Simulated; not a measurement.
# The cost of calculations on CH2BP

CH2BP (SMILES BC#P) has 5 atoms, and is taken here as neutral and with spin multiplicity 1. A run at the CCSD(T)/def2-TZVPP level (132 basis functions) took 26 s, on 1 thread of an AMD EPYC (Zen 3). Every run below took under a minute.

Neighbour distances: C–P 1.56 Å, B–C 1.51 Å, B–H 1.21 Å. Single points, run with an electronic-structure code. Hardware for each run: 1 thread of an AMD EPYC (Zen 3).

| Method | Basis | Energy (hartree) | Correlation energy (hartree) | HOMO–LUMO gap (eV) | Dipole (D) | Wall time | Notes |
| --- | --- | --- | --- | --- | --- | --- | --- |
| PBE0 | def2-TZVPD (135 functions) | −405.25296 | – | 4.59 | 0.50 | 6.6 s | also forces |
| CCSD(T) | def2-TZVPP (132 functions) | −404.86166 | −0.43770 | – | – | 26 s | 7 frozen orbitals |

No ratio is drawn from the two times, since the runs differ in settings.

Another geometry was used too. Neighbour distances: C–P 1.57 Å, B–C 1.48 Å, B–H 1.17 Å. Single point, run with an electronic-structure code. Settings: def2-SVP (56 functions); no search from other starts. r²SCAN-D4 took 2.4 s on 1 thread of an AMD EPYC (Zen 3). Result: energy −405.21469 hartree.

The CCSD(T)/def2-TZVPP run was launched with `dft run input.yaml --threads 1 --pin off --max-ram 2610MiB --events-out events.jsonl --progress --plain --runs-dir runs`.

Each time is the wall time of a single run on a shared host, where other jobs can slow it. The program was a development build of December 2026, and later builds may differ in speed. Unless noted, its times include a search for a lower state from other starts. Results belong to these settings; their convergence is not shown here.
